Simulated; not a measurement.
# Timings for AlH3OCl2: PBE, CCSD(T) and more

AlH3OCl2 has 7 atoms, and is taken here as neutral and with spin multiplicity 1. A run at the CCSD(T)/def2-TZVPP level (199 basis functions) finished in 28 s, on 3 threads of an Intel Xeon at 2.3 GHz. Every run below took under a minute.

Neighbour distances: Al–Cl 2.08 to 2.09 Å, Al–O 1.82 Å, Al–H 1.74 to 1.78 Å, O–H 0.96 Å. The geometry comes from a search for a transition state. Single points, computed with an electronic-structure code. Each one ran with 3 threads of an Intel Xeon at 2.3 GHz.

| Method | Basis | Energy (hartree) | Correlation energy (hartree) | HOMO–LUMO gap (eV) | Wall time | Notes |
| --- | --- | --- | --- | --- | --- | --- |
| LDA | def2-TZVPP (199 functions) | −1235.49414 | – | – | 1.3 s |  |
| PBE-D4 | def2-TZVPP (199 functions) | −1239.48147 | – | – | 1.9 s |  |
| B97M-V | def2-TZVPP (199 functions) | −1239.75461 | – | – | 5.5 s |  |
| r²SCAN-D4 | def2-TZVPP (199 functions) | −1239.95547 | – | – | 2.9 s |  |
| HF | STO-3G (35 functions) | −1223.87839 | – | – | 0.20 s |  |
| B3LYP-D4 | def2-TZVPP (199 functions) | −1240.13530 | – | – | 2.5 s |  |
| PBE0-D4 | def2-TZVPP (199 functions) | −1239.57816 | – | 8.58 | 3.2 s |  |
| ωB97M-V | def2-TZVPP (199 functions) | −1239.98262 | – | – | 6.5 s |  |
| B2PLYP | def2-TZVPP (199 functions) | −1239.64679 | – | – | 4.0 s | 16 frozen orbitals |
| MP2 | def2-QZVPP (357 functions) | −1238.56613 | −0.80020 | – | 14 s | 16 frozen orbitals |
| RPA@PBE | def2-TZVPP (199 functions) | −1238.86378 | −1.18477 | – | 3.4 s | 16 frozen orbitals |
| CCSD(T) | def2-TZVPP (199 functions) | −1238.53180 | −0.80268 | – | 28 s | 16 frozen orbitals |

At the same numerical settings on the same kind of machine, B2PLYP/def2-TZVPP took about 2.2 times as long as PBE-D4/def2-TZVPP, RPA@PBE/def2-TZVPP about 1.8 times and CCSD(T)/def2-TZVPP about 15 times. No ratio to PBE-D4/def2-TZVPP is drawn for MP2/def2-QZVPP, since the runs differ in settings.

The CCSD(T)/def2-TZVPP run was launched with `dft run in.yaml --threads 3 --pin off --events-out ev --progress --plain --max-ram 6092MiB`.

Each time is the wall time of a single run on a shared host, where other jobs can slow it. The times of the program are those of a development build of December 2026. Unless noted, its times include a search for a lower state from other starts. Results belong to these settings; their convergence is not shown here.
